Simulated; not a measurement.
# What HF and B3LYP cost for CH5AlCl2

CH5AlCl2 has 9 atoms, and is taken here as neutral and with spin multiplicity 1. A geometry optimisation at the B3LYP-D4/def2-SVP level (93 basis functions) needed 52 s, on 2 threads of an Arm Neoverse V1.

Neighbour distances at the start: Al–Cl 2.11 Å, Al–C 1.96 Å, C–H 1.10 Å, H–H 0.72 Å. No bond of normal length joins CH3AlCl2 and H2, which come within 2.26 Å. Geometry optimisation, computed with an electronic-structure code. Settings: def2-SVP (93 functions). B3LYP-D4 took 52 s on 2 threads of an Arm Neoverse V1. Result: energy −1203.73680 hartree, dipole 2.17 D.

Neighbour distances at the start: Al–Cl 2.10 to 2.19 Å, Al–C 1.93 Å, C–H 1.09 Å, H–H 0.71 Å. No bond of normal length joins CH3AlCl2 and H2, which come within 2.58 Å. Geometry optimisation, run with an electronic-structure code. Settings: def2-SVP (93 functions). HF took 13 s on 1 thread of an Intel Xeon Platinum 8488C (Sapphire Rapids). Result: energy −1201.43247 hartree, dipole 2.15 D.

The B3LYP-D4 run was launched with `dft run input.yaml --threads 2 --pin off --max-ram 3072MiB --backend cpu --events-out ev --progress --plain --runs-dir out`.

Times are wall-clock times, each measured once on a shared host, where other jobs can slow it. The times of the program are those of a development build of December 2026. Unless noted, its times include a search for a lower state from other starts. Results belong to these settings; their convergence is not shown here.
